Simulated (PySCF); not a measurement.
# What LDA and PBE0 cost for C5H8O2Si

C5H8O2Si (SMILES CC#C[SiH2]OC(C)=O) has 16 atoms, and is taken here as neutral and with spin multiplicity 1. An NMR calculation at the PBE0/pcSseg-1 level (183 basis functions) needed 40 s in PySCF, on 1 thread of an Arm Neoverse N1. Every run below took under five minutes.

Neighbour distances include: Si–O 1.67 Å, Si–C 1.84 Å, C–O 1.20 to 1.32 Å, C–C 1.21 to 1.51 Å. NMR calculations, computed with PySCF 2.14.0 (with in-house routines). Settings: density fitting. Hardware for each run: 1 thread of an Arm Neoverse N1.

| Method | Basis | Mean C shielding (ppm) | Mean H shielding (ppm) | HOMO–LUMO gap (eV) | Wall time | Notes |
| --- | --- | --- | --- | --- | --- | --- |
| LDA | STO-3G (52 functions) | 175.1 | 30.46 | 4.96 | 6.9 s | continuum solvent, benzene |
| PBE0 | pcSseg-1 (183 functions) | 106.3 | 28.84 | 7.62 | 40 s | also field gradients |
| X3LYP | IGLO-II (237 functions) | 105.2 | 29.39 | 7.36 | 91 s | also field gradients |

No ratio to LDA/STO-3G is drawn for PBE0/pcSseg-1 or X3LYP/IGLO-II, since the runs differ in settings.

Times are wall-clock times, each measured once on a shared host, where other jobs can slow it. Results belong to these settings; their convergence is not shown here.
